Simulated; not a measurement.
# How long does HSE06 take for ZnSi11N15?

The system is a supercell of composition ZnSi11N15 with a charge of +1 per cell. A run at the HSE06 level (27 atoms, 1×1×1 shifted k mesh) finished in 23 s, on one NVIDIA H100 GPU and 2 threads of an AMD EPYC 7R13 (Zen 3). Every run below took under a minute.

Cell: 27 atoms, edges of 7.663, 7.663 and 5.852 Å, angles of 90°, 90° and 120°, 11.02 Å³ per atom. Single points with forces, computed with an electronic-structure code. Settings: a 1×1×1 shifted k mesh; no spin polarisation. Each run used one NVIDIA H100 GPU and 2 threads of an AMD EPYC 7R13 (Zen 3).

| Method | Basis | Gap (eV) | Largest force (eV/Å) | Wall time |
| --- | --- | --- | --- | --- |
| LDA | PAW (an earlier set), 420 eV | 0.23 | 0.376 | 5.6 s |
| PBEsol | PAW (an earlier set), 420 eV | 0.25 | 0.175 | 4.5 s |
| r²SCAN | PAW (an earlier set), 500 eV | 0.36 | 0.414 | 6.1 s |
| HSE06 | PAW (an earlier set), 420 eV | 1.06 | 0.669 | 23 s |

No ratio to LDA is drawn for r²SCAN or HSE06, because of different settings or a GPU on a shared host. The gap is 0.83 eV wider with HSE06 than with LDA. At one k point in this cell, the results of HSE06 may be off.

Times are wall-clock times, each measured once on a host shared with other jobs, which makes it rough. Other jobs may have used the GPU too. The program was a development build of December 2026, and later builds may differ in speed. Gaps lie between the cell's highest filled and lowest empty level on the k mesh. The 1×1×1 mesh is coarse, and a denser one would cost more. Results belong to these settings; their convergence is not shown here.
